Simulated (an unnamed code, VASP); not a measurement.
How long does HSE06 take for LiPdSi3?

The system is a crystal of composition LiPdSi3. A run at the HSE06 level (5 atoms, 3×3×3 k mesh) needed 6.9 min in VASP, with 1 MPI rank on an Intel Xeon Platinum 8488C (Sapphire Rapids).

Starting cell: 5 atoms, space group I4mm, edges of 6.825 Å, angles of 150°, 150° and 42.9°, 15.84 Å³ per atom. Relaxation of cell and atoms, computed with the unnamed code. Settings: plane waves to 500 eV with PAW; a 14×14×14 k mesh; no spin polarisation; r²SCAN. Result: relaxed volume 15.59 Å³/atom, no gap.

Another cell: 5 atoms, space group I4mm, edges of 4.091, 4.091 and 5.951 Å, angles of 69.9°, 69.9° and 90°, 17.41 Å³ per atom. Single point with forces, stress and fields on a grid, run with VASP 6.6.1. Settings: plane waves to 650 eV with PAW (Li_sv, Pd, Si); a 3×3×3 k mesh; no spin polarisation. HSE06 took 6.9 min with 1 MPI rank on an Intel Xeon Platinum 8488C (Sapphire Rapids). Result: no gap, pressure −6.1 GPa, largest force 1.523 eV/Å.

The forces show that the atoms are well away from equilibrium. The time of HSE06 includes a first step with PBE, which took 11 s.

Each step of the HSE06 run was launched with:
    mpirun -np 1 vasp_std > vasp.out

Each time is the wall time of a single run on a host shared with other jobs, which makes it rough. The unnamed code was a development build of December 2026. The 3×3×3 mesh is coarse, and a denser one would cost more. Results belong to these settings; their convergence is not shown here.
